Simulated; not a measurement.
# CH3ClMoO2S: results and run times by method

CH3ClMoO2S (SMILES C[O][Mo](=[O])(=[S])[Cl]) has 9 atoms, and is taken here as neutral and with spin multiplicity 1. A run at the CCSD(T)/def2-TZVPP level (275 basis functions) finished in 5.3 min, on 4 threads of an Intel Xeon Platinum 8488C (Sapphire Rapids). Every run below took under ten minutes.

Neighbour distances include: Mo–Cl 2.25 Å, Mo–S 2.11 Å, Mo–O 1.67 to 1.83 Å, C–O 1.41 Å. Single points, run with an electronic-structure code. Settings: core potential. Hardware for each run: 4 threads of an Intel Xeon Platinum 8488C (Sapphire Rapids).

| Method | Basis | Energy (hartree) | Correlation energy (hartree) | HOMO–LUMO gap (eV) | Dipole (D) | Wall time | Notes |
| --- | --- | --- | --- | --- | --- | --- | --- |
| LDA | def2-TZVPP (275 functions) | −1112.88244 | – | 2.89 | – | 1.7 s |  |
| revPBE-D4 | def2-TZVPP (275 functions) | −1117.14918 | – | 2.91 | – | 2.3 s |  |
| B97M-V | def2-TZVPP (275 functions) | −1117.00573 | – | 3.29 | – | 7.5 s |  |
| r²SCAN-D4 | def2-TZVPP (275 functions) | −1117.16338 | – | 3.18 | 3.58 | 4.9 s | also forces |
| HSE06-D4 | def2-TZVPP (275 functions) | −1116.72450 | – | 4.01 | – | 4.0 s |  |
| PBE0-D4 | def2-TZVPP (275 functions) | −1116.74854 | – | 4.78 | – | 3.8 s |  |
| ωB97X-V | def2-TZVPP (275 functions) | −1116.99966 | – | 9.03 | – | 8.5 s |  |
| B2PLYP | def2-TZVPP (275 functions) | −1116.80277 | – | – | – | 9.0 s | 13 frozen orbitals |
| MP2 | def2-QZVPP (482 functions) | −1115.91343 | −1.77457 | – | – | 28 s | 13 frozen orbitals |
| RPA@PBE | def2-TZVPP (275 functions) | −1116.38648 | −2.38444 | – | – | 6.0 s | 13 frozen orbitals |
| CCSD(T) | def2-TZVPP (275 functions) | −1115.78192 | −1.68121 | – | – | 5.3 min | 13 frozen orbitals |

On like hardware and at like settings, B2PLYP/def2-TZVPP took about 5.3 times as long as LDA/def2-TZVPP, RPA@PBE/def2-TZVPP about 3.5 times and CCSD(T)/def2-TZVPP about 190 times. No ratio to LDA/def2-TZVPP is drawn for r²SCAN-D4/def2-TZVPP or MP2/def2-QZVPP, since the runs differ in settings.

The CCSD(T)/def2-TZVPP run was launched with `dft run in.yaml --threads 4 --pin off --events-out ev --progress --plain --max-ram 11315MiB`.

Times are wall-clock times, each measured once on a shared host, where other jobs can slow it. The program was a development build of December 2026, and later builds may differ in speed. Unless noted, its times include a search for a lower state from other starts. Results belong to these settings; their convergence is not shown here.
